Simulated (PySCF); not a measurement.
# The cost of calculations on Si2H3OF

The system is Si2H3OF in a periodic box. A run at the G₀W₀@PBE0 level (7 atoms, 1×1×1 k mesh) took 23 s in PySCF, on 2 threads of an Intel Xeon at 2.7 GHz, building on an earlier run. Every run below took under a minute.

Cell: 7 atoms, edges of 12.000, 13.000 and 13.000 Å, angles of 90°. Single points, run with PySCF 2.14.0. Settings: Gaussian basis def2-svp (all-electron); a 1×1×1 k mesh; no spin polarisation; integrals read from an earlier run. Each one ran with 2 threads of an Intel Xeon at 2.7 GHz.

| Method | Gap (eV) | Correlation energy (eV/atom) | Wall time | Notes |
| --- | --- | --- | --- | --- |
| RPA@PBE | – | −3.362 | 31 s | 12 frozen bands; time includes a second solve with a finite-size correction |
| G₀W₀@PBE0 | 10.41 | – | 23 s | 12 frozen bands |

No cost ratio is given, because of a start from an earlier run. The 10.41 eV of G₀W₀@PBE0 is a quasiparticle gap; its starting point has 6.08 eV.

The G₀W₀@PBE0 run was launched with `OMP_NUM_THREADS=2 python -u run.py > log`.

Each time is the wall time of a single run on a shared host, where other jobs can slow it. Gaps lie between the cell's highest filled and lowest empty level on the k mesh. Results belong to these settings; their convergence is not shown here.
